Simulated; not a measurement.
# Timings for NH: PBE, full CI and more

NH has 2 atoms, and is taken here as neutral and with spin multiplicity 5, which need not be its ground state. A run at the full CI/6-31++G** level (25 basis functions) needed 7.0 s, on 1 thread of an Intel Xeon Platinum 8581C (Emerald Rapids). Every run below took under ten seconds.

Neighbour distances: N–H 1.07 Å. Single points, run with an electronic-structure code.

| Method | Basis | Energy (hartree) | Correlation energy (hartree) | Dipole (D) | Wall time | Hardware | Notes |
| --- | --- | --- | --- | --- | --- | --- | --- |
| PBE | 6-31++G** (25 functions) | −54.84748 | – | – | 0.18 s | 1 thread, Intel Xeon Platinum 8581C (Emerald Rapids) | unrestricted |
| B97M-V | 6-31++G** (25 functions) | −54.91044 | – | – | 0.60 s | 1 thread, Intel Xeon Platinum 8581C (Emerald Rapids) | unrestricted |
| r²SCAN | 6-31++G** (25 functions) | −54.89479 | – | 3.71 | 0.48 s | 1 thread, Intel Xeon Platinum 8581C (Emerald Rapids) | unrestricted; also forces |
| HF | 6-31++G** (25 functions) | −54.70003 | – | – | 0.09 s | 1 thread, Intel Xeon Platinum 8581C (Emerald Rapids) | unrestricted |
| B3LYP | 6-31++G** (25 functions) | −54.91363 | – | – | 0.24 s | 1 thread, Intel Xeon Platinum 8581C (Emerald Rapids) | unrestricted |
| PBE0 | 6-31++G** (25 functions) | −54.85691 | – | 3.47 | 0.24 s | 1 thread, Intel Xeon Platinum 8581C (Emerald Rapids) | unrestricted; also forces |
| r²SCANh | 6-31++G** (25 functions) | −54.89419 | – | – | 0.45 s | 1 thread, Intel Xeon Platinum 8581C (Emerald Rapids) | unrestricted |
| B2PLYP | 6-31++G** (25 functions) | −54.86584 | – | – | 0.27 s | 1 thread, Intel Xeon Platinum 8581C (Emerald Rapids) | 1 frozen orbital; unrestricted |
| MP2 | cc-pVTZ-DK (44 functions) | −54.84653 | −0.11334 | – | 0.15 s | 1 thread, Intel Xeon Platinum 8581C (Emerald Rapids) | no frozen orbitals; unrestricted; no search from other starts; scalar-relativistic |
| RPA@PBE | 6-31++G** (25 functions) | −54.85984 | −0.16611 | – | 0.24 s | 1 thread, Intel Xeon Platinum 8581C (Emerald Rapids) | 1 frozen orbital; unrestricted |
| MRCISD+Q(4,9) | 6-31G* (17 functions) | −54.75339 | – | – | 2.1 s | 1 thread, Intel Xeon Platinum 8581C (Emerald Rapids) | frozen core; restricted open-shell |
| CCSD(T) | 6-31++G** (25 functions) | −54.79661 | −0.09658 | – | 0.54 s | 1 thread, Intel Xeon Platinum 8581C (Emerald Rapids) | 1 frozen orbital; unrestricted; also forces |
| CCSDT | 6-31++G** (25 functions) | −54.79694 | −0.09691 | – | 0.96 s | 1 thread, Intel Xeon Platinum 8581C (Emerald Rapids) | 1 frozen orbital; unrestricted |
| CCSDT(Q) | 6-31++G** (25 functions) | −54.79699 | −0.09695 | – | 1.7 s | 1 thread, Intel Xeon Platinum 8581C (Emerald Rapids) | 1 frozen orbital; unrestricted |
| CCSDTQ | aug-cc-pVDZ (32 functions) | −54.80707 | −0.10117 | – | 6.5 s | 1 × NVIDIA H100 + 2 threads, AMD EPYC 7R13 (Zen 3) | 1 frozen orbital; unrestricted |
| full CI | 6-31++G** (25 functions) | −54.79687 | – | – | 7.0 s | 1 thread, Intel Xeon Platinum 8581C (Emerald Rapids) | 1 frozen orbital; restricted open-shell |

No ratio to PBE/6-31++G** is drawn for the higher levels, because of different hardware or settings or searches for a lower state. CCSDT(Q)/6-31++G** lies 0.38 millihartree below CCSD(T)/6-31++G**.

Another geometry was used too. Neighbour distances: N–H 1.04 Å. The geometry need not be a minimum. Single points, run with an electronic-structure code.

| Method | Basis | Energy (hartree) | Wall time | Hardware | Notes |
| --- | --- | --- | --- | --- | --- |
| PBE | aug-cc-pVDZ (32 functions) | −54.84282 | 0.27 s | 1 thread, Arm Neoverse V2 | unrestricted |
| full CI | cc-pVDZ (19 functions) | −54.76280 | 1.6 s | 1 × NVIDIA H100 + 1 thread, AMD EPYC 7R13 (Zen 3) | 1 frozen orbital; restricted open-shell |

No cost ratio is given, since the runs differ in hardware and settings.

The full CI/6-31++G** run was launched with `dft run in.yaml --threads 1 --pin off --events-out ev --progress --plain --max-ram 2393MiB`.

Times are wall-clock times, each measured once on a host shared with other jobs, which makes it rough. Other jobs may have used the GPU too. The program was a development build of December 2026, and later builds may differ in speed. Unless noted, its times include a search for a lower state from other starts. Results belong to these settings; their convergence is not shown here.
